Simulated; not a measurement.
The cost of calculations on C4H8CuN2O4

C4H8CuN2O4 has 19 atoms, and is taken here with a charge of +1 and with spin multiplicity 3, which need not be its ground state. A run at the PBE0-D4/def2-TZVP level (403 basis functions) needed 5.5 s, on one NVIDIA H100 GPU and 2 threads of an AMD EPYC 7R13 (Zen 3).

Neighbour distances include: Cu–O 1.89 Å, Cu–N 2.07 Å, C–O 1.21 to 1.31 Å, C–N 1.47 Å. Single points, run with an electronic-structure code. Settings: def2-TZVP (403 functions); unrestricted; no search from other starts; density fitting. Each one ran with one NVIDIA H100 GPU and 2 threads of an AMD EPYC 7R13 (Zen 3).

Method     Energy (hartree)  Wall time  Notes
PBE-D4     −2207.35088       4.6 s      started from an earlier run
revPBE-D4  −2207.99134       4.0 s      started from an earlier run
PBE0-D4    −2207.32725       5.5 s

No ratio to PBE-D4 is drawn for PBE0-D4, since the runs differ in settings.

The starting geometry is the same as above. Geometry optimisation, run with an electronic-structure code. Settings: def2-SVP (211 functions); unrestricted; no search from other starts. r²SCAN-D4 took 19 s on one NVIDIA H100 GPU and 2 threads of an AMD EPYC 7R13 (Zen 3). Result: energy −2207.04048 hartree.

The PBE0-D4/def2-TZVP run was launched with:
    dft run in.yaml --threads 2 --pin off --events-out ev --progress --plain --max-ram 22528MiB --backend cuda --devices 0, --max-vram 18GiB

Times are wall-clock times, each measured once on a host shared with other jobs, which makes it rough. Other jobs may have used the GPU too. The program was a development build of December 2026, and later builds may differ in speed. The results hold for the settings shown, and need not be converged.
